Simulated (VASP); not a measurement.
# What PBE and r²SCAN cost for MgSc2S4

The system is a crystal of composition MgSc2S4. A run at the r²SCAN level (14 atoms, 5×5×5 k mesh) finished in 24 min in VASP, with 1 MPI rank on an Intel Xeon Platinum 8488C (Sapphire Rapids).

Cell: 14 atoms, space group Fd-3m, edges of 7.545 Å, angles of 60°, 21.70 Å³ per atom. Single points with forces, stress and field gradients, computed with VASP 6.6.1. Settings: plane waves to 520 eV with PAW (Mg, S, Sc_sv); a 5×5×5 k mesh; no spin polarisation. Each run used 1 MPI rank on an Intel Xeon Platinum 8488C (Sapphire Rapids).

| Method | Gap (eV) | Pressure (GPa) | Largest force (eV/Å) | Wall time |
| --- | --- | --- | --- | --- |
| PBE | 1.55 | 0.5 | 0.023 | 6.9 min |
| r²SCAN | 2.00 | −0.1 | 0.026 | 24 min |

No ratio is drawn from the two times, because of possibly different loads on the hosts. The gap is 0.45 eV wider with r²SCAN than with PBE. The time of r²SCAN includes a first step with PBE, which took 3.8 min.

Each step of the r²SCAN run was launched with `mpirun -np 1 vasp_std > vasp.out`.

Times are wall-clock times, each measured once on a host shared with other jobs, which makes it rough. Gaps are read on the k mesh, which can miss the band edges. The results hold for the settings shown, and need not be converged.
